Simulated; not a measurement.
# C2H2B: results and run times by method

C2H2B has 5 atoms, and is taken here with a charge of +1 and with spin multiplicity 1. A run at the CCSD(T)/def2-TZVPP level (121 basis functions) took 3.6 s, on 2 threads of an Arm Neoverse V2. Every run below took under ten seconds.

Neighbour distances: C–C 1.32 Å, B–C 1.33 Å, B–H 1.31 Å. Single points, run with an electronic-structure code. Settings: def2-TZVPP (121 functions). Hardware for each run: 2 threads of an Arm Neoverse V2.

| Method | Energy (hartree) | Correlation energy (hartree) | HOMO–LUMO gap (eV) | Wall time | Notes |
| --- | --- | --- | --- | --- | --- |
| PBE-D4 | −101.54143 | – | – | 0.80 s |  |
| r²SCAN-D4 | −101.61066 | – | – | 1.6 s |  |
| B3LYP-D4 | −101.69057 | – | – | 0.75 s |  |
| PBE0-D4 | −101.53706 | – | 3.51 | 0.65 s |  |
| ωB97M-V | −101.63018 | – | – | 2.4 s |  |
| CCSD(T) | −101.43716 | −0.42327 | – | 3.6 s | 3 frozen orbitals |

On like hardware and at like settings, ωB97M-V took about 1.5 times as long as r²SCAN-D4, and CCSD(T) about 2.3 times. No ratio to r²SCAN-D4 is drawn for B3LYP-D4 or PBE0-D4, because of a very short run.

The CCSD(T) run was launched with `dft run in.yaml --threads 2 --pin off --events-out ev --progress --plain --max-ram 4352MiB`.

Times are wall-clock times, each measured once on a shared host, where other jobs can slow it. The program was a development build of December 2026, and later builds may differ in speed. Unless noted, its times include a search for a lower state from other starts. Results belong to these settings; their convergence is not shown here.
